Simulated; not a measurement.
# The cost of calculations on C5H7BBrN

C5H7BBrN (SMILES CC#CCC#[N+][BH2-]Br) has 15 atoms, and is taken here as neutral and with spin multiplicity 1. A run at the CCSD(T)/def2-SVP level (165 basis functions) needed 73 s, on 4 threads of an Arm Neoverse V1. Every run below took under five minutes.

Neighbour distances include: B–Br 2.04 Å, C–N 1.15 Å, C–C 1.21 to 1.47 Å, B–N 1.55 Å. Single points, run with an electronic-structure code. Hardware for each run: 4 threads of an Arm Neoverse V1.

| Method | Basis | Energy (hartree) | Correlation energy (hartree) | Wall time | Notes |
| --- | --- | --- | --- | --- | --- |
| MP2 | def2-TZVPP (363 functions) | −2846.39622 | −1.37271 | 13 s | 16 frozen orbitals |
| CCSD(T) | def2-SVP (165 functions) | −2845.63772 | −1.23207 | 73 s | 16 frozen orbitals |

No cost ratio is given, since the runs differ in settings.

Another geometry was used too. Neighbour distances include: B–Br 2.00 Å, C–N 1.15 Å, C–C 1.20 to 1.46 Å, B–N 1.49 Å. Single point, computed with an electronic-structure code. Settings: def2-SVP (165 functions); no search from other starts. r²SCAN-D4 took 2.7 s on 4 threads of an Arm Neoverse V1. Result: energy −2847.75513 hartree.

The CCSD(T)/def2-SVP run was launched with `dft run input.yaml --threads 4 --pin off --max-ram 7830MiB --events-out events.jsonl --progress --plain --runs-dir runs`.

Times are wall-clock times, each measured once on a host shared with other jobs, which makes it rough. The times of the program are those of a development build of December 2026. Unless noted, its times include a search for a lower state from other starts. The results hold for the settings shown, and need not be converged.
